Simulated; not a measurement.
# The cost of calculations on C10H18O4RuSi2

C10H18O4RuSi2 has 35 atoms, and is taken here as neutral and with spin multiplicity 1. A run at the RPA@PBE/def2-SVP level (353 basis functions) finished in 6.5 s, on one NVIDIA H100 GPU and 2 threads of an AMD EPYC 7R13 (Zen 3), building on an earlier run.

Neighbour distances include: Ru–Si 2.64 Å, Ru–C 1.92 to 1.93 Å, Si–C 1.90 Å, C–O 1.16 Å. Single points, run with an electronic-structure code. Settings: no search from other starts; core potential; started from an earlier run. Each one ran with one NVIDIA H100 GPU and 2 threads of an AMD EPYC 7R13 (Zen 3).

| Method | Basis | Energy (hartree) | Correlation energy (hartree) | HOMO–LUMO gap (eV) | Wall time | Notes |
| --- | --- | --- | --- | --- | --- | --- |
| PBE-D4 | def2-SVP (353 functions) | −1365.16820 | – | 4.13 | 3.4 s |  |
| r²SCAN-D4 | def2-TZVP (656 functions) | −1366.86727 | – | 4.48 | 5.5 s | density fitting |
| PBE0-D4 | def2-SVP (353 functions) | −1365.18978 | – | 6.10 | 4.1 s |  |
| MP2 | def2-SVP (353 functions) | −1362.85577 | −2.87902 | – | 4.7 s | 24 frozen orbitals |
| RPA@PBE | def2-SVP (353 functions) | −1364.10792 | −4.31260 | – | 6.5 s | 24 frozen orbitals |

No ratio to PBE-D4/def2-SVP is drawn for the higher levels, because of different settings or a start from an earlier run.

The RPA@PBE/def2-SVP run was launched with `dft run in.yaml --threads 2 --pin off --events-out ev --progress --plain --max-ram 22528MiB --backend cuda --devices 0, --max-vram 18GiB`.

Each time is the wall time of a single run on a shared host, where other jobs can slow it. Other jobs may have used the GPU too. The times of the program are those of a development build of December 2026. Results belong to these settings; their convergence is not shown here.
